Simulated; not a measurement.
# How long does CCSD(T) take for CKOSi?

CKOSi has 4 atoms, and is taken here with a charge of −1 and with spin multiplicity 3, which need not be its ground state. A run at the CCSD(T)/def2-TZVPPD level (161 basis functions) took 87 s, on 2 threads of an Arm Neoverse V2. Every run below took under five minutes.

Neighbour distances include: K–Si 3.59 Å, K–O 2.89 Å, K–C 2.90 Å, Si–C 1.77 Å. Single points, computed with an electronic-structure code. Settings: unrestricted. Hardware for each run: 2 threads of an Arm Neoverse V2.

| Method | Basis | Energy (hartree) | Correlation energy (hartree) | Wall time | Notes |
| --- | --- | --- | --- | --- | --- |
| PBE0 | def2-TZVPD (156 functions) | −1002.37333 | – | 26 s | also forces |
| CCSD(T) | def2-TZVPPD (161 functions) | −1001.54896 | −0.69824 | 87 s | 12 frozen orbitals |

No ratio is drawn from the two times, since the runs differ in settings. The highest filled level lies above zero in at least one run, where the extra charge is then held only by the finite basis. ⟨S²⟩ of the unrestricted determinant reaches 2.37, against 2.00 for a pure spin state. The T1 diagnostic reaches 0.051, so coupled cluster is less dependable here than usual.

The CCSD(T)/def2-TZVPPD run was launched with `dft run input.yaml --threads 2 --pin off --max-ram 4350MiB --events-out events.jsonl --progress --plain --runs-dir runs`.

Times are wall-clock times, each measured once on a host shared with other jobs, which makes it rough. The times of the program are those of a development build of December 2026. Unless noted, its times include a search for a lower state from other starts. Results belong to these settings; their convergence is not shown here.
